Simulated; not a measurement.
# How long does PBE0 take for Al4N4H4Cl4?

Al4N4H4Cl4 has 16 atoms, and is taken here with a charge of −1 and with spin multiplicity 2. A run at the PBE0-D4/def2-SVP level (220 basis functions) finished in 20 s, on 4 threads of an Arm Neoverse V1. Every run below took under a minute.

Neighbour distances: Al–Cl 2.11 Å, Al–Al 2.74 Å, Al–N 1.94 Å, N–H 1.02 Å. Single points, run with an electronic-structure code. Settings: def2-SVP (220 functions); unrestricted; no search from other starts. Each run used 4 threads of an Arm Neoverse V1.
- PBE-D4 (started from an earlier run): 13 s; energy −3030.09206 hartree
- B97M-V (started from an earlier run): 53 s; energy −3030.88777 hartree
- PBE0-D4: 20 s; energy −3030.35389 hartree

No ratio to PBE-D4 is drawn for B97M-V or PBE0-D4, because of different settings or a start from an earlier run. The highest filled level lies above zero in at least one run, where the extra charge is then held only by the finite basis.

The PBE0-D4 run was launched with `dft run in.yaml --threads 4 --pin off --events-out ev --progress --plain --max-ram 6963MiB`.

Each time is the wall time of a single run on a shared host, where other jobs can slow it. The program was a development build of December 2026, and later builds may differ in speed. Results belong to these settings; their convergence is not shown here.
